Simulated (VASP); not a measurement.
# Ir at 2 levels of theory: results, times and hardware

The system is a crystal of composition Ir. A run at the r²SCAN level (4 atoms, 6×6×4 k mesh) needed 2.8 min in VASP, with 1 MPI rank on an AMD EPYC 7R13 (Zen 3). Every run below took under five minutes.

Cell: 4 atoms, space group Cmce, edges of 4.076, 4.076 and 4.148 Å, angles of 90°, 90° and 118.9°, 15.08 Å³ per atom. Single points with forces and stress, run with VASP 6.6.1. Settings: plane waves to 520 eV with PAW (Ir); a 6×6×4 k mesh; no spin polarisation.
- PBEsol: 20 s with 1 MPI rank on an Intel Xeon 6975P-C (Granite Rapids); no gap, pressure 45.5 GPa, largest force 0.830 eV/Å
- r²SCAN: 2.8 min with 1 MPI rank on an AMD EPYC 7R13 (Zen 3); no gap, pressure 51.8 GPa, largest force 0.674 eV/Å

No ratio is drawn from the two times, since the runs differ in hardware. The forces show that the atoms are well away from equilibrium. The time of r²SCAN includes a first step with PBE, which took 39 s.

Each step of the r²SCAN run was launched with `mpirun -np 1 vasp_std > vasp.out`.

Times are wall-clock times, each measured once on a shared host, where other jobs can slow it. The results hold for the settings shown, and need not be converged.
